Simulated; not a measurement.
# CHBCuSe at 3 levels of theory: results, times and hardware

CHBCuSe (SMILES [Cu][CH+]B=[Se]) has 5 atoms, and is taken here with a charge of +1 and with spin multiplicity 1. A run at the CCSD(T)/def2-TZVP level (161 basis functions) finished in 1.7 min, on 2 threads of an Arm Neoverse V2. Every run below took under five minutes.

Neighbour distances: B–Se 1.74 Å, Cu–C 1.94 Å, B–C 1.43 Å, C–H 1.09 Å. Single points, computed with an electronic-structure code. Hardware for each run: 2 threads of an Arm Neoverse V2.
- r²SCAN-D4 (def2-SVP, 96 functions; no search from other starts): 1.7 s; energy −4104.66423 hartree
- HF (STO-3G, 47 functions): 3.6 s; energy −4055.94115 hartree

No cost ratio is given, since the runs differ in settings.

Another geometry was used too. Neighbour distances: B–Se 1.75 Å, Cu–C 1.86 Å, B–C 1.47 Å, C–H 1.10 Å. Single point, run with an electronic-structure code. Settings: def2-TZVP (161 functions). CCSD(T) (16 frozen orbitals) took 1.7 min on 2 threads of an Arm Neoverse V2. Result: energy −4102.74949 hartree, correlation energy −1.12906 hartree.

The CCSD(T)/def2-TZVP run was launched with `dft run input.yaml --threads 2 --pin off --max-ram 4350MiB --events-out events.jsonl --progress --plain --runs-dir runs`.

Each time is the wall time of a single run on a shared host, where other jobs can slow it. The times of the program are those of a development build of December 2026. Unless noted, its times include a search for a lower state from other starts. Results belong to these settings; their convergence is not shown here.
